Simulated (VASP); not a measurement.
# What LDA and PBE0 cost for Be4Se3S

The system is an interface cell of composition Be4Se3S. A run at the PBE0 level (8 atoms, 4×3×2 k mesh) needed 17 min in VASP, with 1 MPI rank on an Intel Xeon Platinum 8259CL (Cascade Lake).

Cell: 8 atoms, edges of 3.421, 4.838 and 7.382 Å, angles of 90°. Single points with forces and stress, run with VASP 6.6.1. Settings: plane waves to 520 eV with PAW (Be, S, Se); a 4×3×2 k mesh; no spin polarisation.

| Method | Gap (eV) | Largest force (eV/Å) | Wall time | Hardware | Notes |
| --- | --- | --- | --- | --- | --- |
| LDA | 1.70 | 4.731 | 44 s | 1 MPI rank, Intel Xeon Platinum 8488C (Sapphire Rapids) |  |
| PBEsol | 1.70 | 4.857 | 49 s | 1 MPI rank, Intel Xeon Platinum 8488C (Sapphire Rapids) |  |
| PBE0 | 3.34 | 5.042 | 17 min | 1 MPI rank, Intel Xeon Platinum 8259CL (Cascade Lake) | PRECFOCK = Fast |

No ratio to LDA is drawn for PBE0, since the runs differ in hardware and settings. From LDA to PBE0 the gap goes from 1.70 to 3.34 eV. The forces show that the atoms are well away from equilibrium. The time of PBE0 includes a first step with PBE, which took 50 s.

Each step of the PBE0 run was launched with `mpirun -np 1 vasp_std > vasp.out`.

Times are wall-clock times, each measured once on a shared host, where other jobs can slow it. Gaps lie between the cell's highest filled and lowest empty level on the k mesh. The results hold for the settings shown, and need not be converged.
